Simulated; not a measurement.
# Timings for Ga4Sb3As: PBE, HSE06 and more

The system is a crystal of composition Ga4Sb3As. A run at the HSE06 level (8 atoms, 4×4×2 k mesh) took 2.6 min, on 4 threads of an Arm Neoverse V2. Every run below took under five minutes.

Cell: 8 atoms, space group P-4m2, edges of 4.261, 4.261 and 12.007 Å, angles of 90°, 27.25 Å³ per atom. Single points with forces, stress and bands on a path, run with an electronic-structure code. Settings: no spin polarisation. Each run used 4 threads of an Arm Neoverse V2.
- PBE (plane waves to 420 eV with PAW; 6×6×2 mesh): 18 s; no gap, pressure 2.2 GPa, largest force 0.036 eV/Å
- r²SCAN (plane waves to 500 eV with PAW; 6×6×2 mesh): 15 s; gap 0.32 eV, pressure 0.0 GPa, largest force 0.002 eV/Å
- HSE06 (plane waves to 420 eV with PAW; 4×4×2 mesh; also fields on a grid): 2.6 min; gap 0.69 eV, pressure 0.3 GPa, largest force 0.016 eV/Å

No ratio to PBE is drawn for r²SCAN or HSE06, since the runs differ in settings.

Starting cell: 8 atoms, space group P-4m2, edges of 4.322, 4.322 and 12.171 Å, angles of 90°, 28.42 Å³ per atom. Relaxation of cell and atoms, computed with an electronic-structure code. Further output: fields on a grid. Settings: plane waves to 500 eV with PAW; a 6×6×2 k mesh; no spin polarisation. r²SCAN took 68 s on 4 threads of an Arm Neoverse V2. Result: relaxed volume 27.25 Å³/atom, gap 0.32 eV.

The HSE06 run was launched with `dft run input.yaml --threads 4 --pin off --max-ram 6451MiB --backend cpu --events-out ev --progress --plain --runs-dir out`.

Times are wall-clock times, each measured once on a host shared with other jobs, which makes it rough. The program was a development build of December 2026, and later builds may differ in speed. Gaps are read on the k mesh, which can miss the band edges. The results hold for the settings shown, and need not be converged.
